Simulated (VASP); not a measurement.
# Timings for ZnPO3: LDA and r²SCAN

The system is a crystal of composition ZnPO3 with a charge of −2 per cell. A run at the r²SCAN level (10 atoms, 7×7×7 k mesh) finished in 18 min in VASP, with 1 MPI rank on an AMD EPYC (Zen 5).

Cell: 10 atoms, space group R-3c, edges of 4.942, 4.942 and 6.036 Å, angles of 65.8°, 114.2° and 120°, 11.25 Å³ per atom. Single points with forces and stress, computed with VASP 6.6.1. Settings: no spin polarisation.

| Method | Basis | k mesh | Gap (eV) | Largest force (eV/Å) | Wall time | Hardware | Notes |
| --- | --- | --- | --- | --- | --- | --- | --- |
| LDA | PAW (O, P, Zn), 600 eV | 4×4×4 | none | 9.574 | 84 s | 1 MPI rank, Intel Xeon | also fields on a grid |
| r²SCAN | PAW (O, P, Zn), 660 eV | 7×7×7 | none | 9.755 | 18 min | 1 MPI rank, AMD EPYC (Zen 5) |  |

No cost ratio is given, since the runs differ in hardware and settings. The forces show that the atoms are well away from equilibrium. The time of r²SCAN includes a first step with PBE, which took 4.4 min.

Each step of the r²SCAN run was launched with `mpirun -np 1 vasp_std > vasp.out`.

Times are wall-clock times, each measured once on a host shared with other jobs, which makes it rough. The results hold for the settings shown, and need not be converged.
